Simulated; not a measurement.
Ga36C5N37H5: results and run times by method

The system is a slab of composition Ga36C5N37H5. A run at the HSE06-D3(BJ) level (83 atoms, 1×1×1 k mesh) needed 3.3 min, on 8 threads of an Intel Xeon Platinum 8259CL (Cascade Lake). Every run below took under five minutes.

Cell: 83 atoms, edges of 9.567, 10.370 and 21.944 Å, angles of 90°. Single points, run with an electronic-structure code. Settings: a 1×1×1 k mesh; no spin polarisation.

Method        Basis        Gap (eV)  Largest force (eV/Å)  Wall time  Hardware                                              Notes
PBE           PAW, 420 eV  0.71      2.420                 1.9 s      1 × NVIDIA H100 + 4 threads, AMD EPYC 7R13 (Zen 3)    also forces
PBEsol        PAW, 420 eV  0.71      2.676                 2.3 s      1 × NVIDIA H100 + 4 threads, AMD EPYC 7R13 (Zen 3)    also forces
r²SCAN        PAW, 500 eV  0.98      2.845                 3.6 s      1 × NVIDIA H100 + 4 threads, AMD EPYC 7R13 (Zen 3)    also forces
HSE06-D3(BJ)  PAW, 420 eV  1.77      –                     3.3 min    8 threads, Intel Xeon Platinum 8259CL (Cascade Lake)
HSE06-D3(BJ)  PAW, 420 eV  1.77      –                     11 s       1 × NVIDIA H100 + 4 threads, AMD EPYC 7R13 (Zen 3)

No ratio to PBE is drawn for r²SCAN, HSE06-D3(BJ) (CPU) or HSE06-D3(BJ) (GPU), since the runs differ in hardware or settings. From PBE to HSE06-D3(BJ) (CPU) the gap goes from 0.71 to 1.77 eV. The forces show that the atoms are well away from equilibrium.

The HSE06-D3(BJ) (CPU) run was launched with:
    dft run input.yaml --threads 8 --pin off --max-ram 15360MiB --backend cpu --events-out ev --progress --plain --runs-dir out

Times are wall-clock times, each measured once on a shared host, where other jobs can slow it. Other jobs may have used the GPU too. The times of the program are those of a development build of December 2026. Gaps lie between the cell's highest filled and lowest empty level on the k mesh. The results hold for the settings shown, and need not be converged.
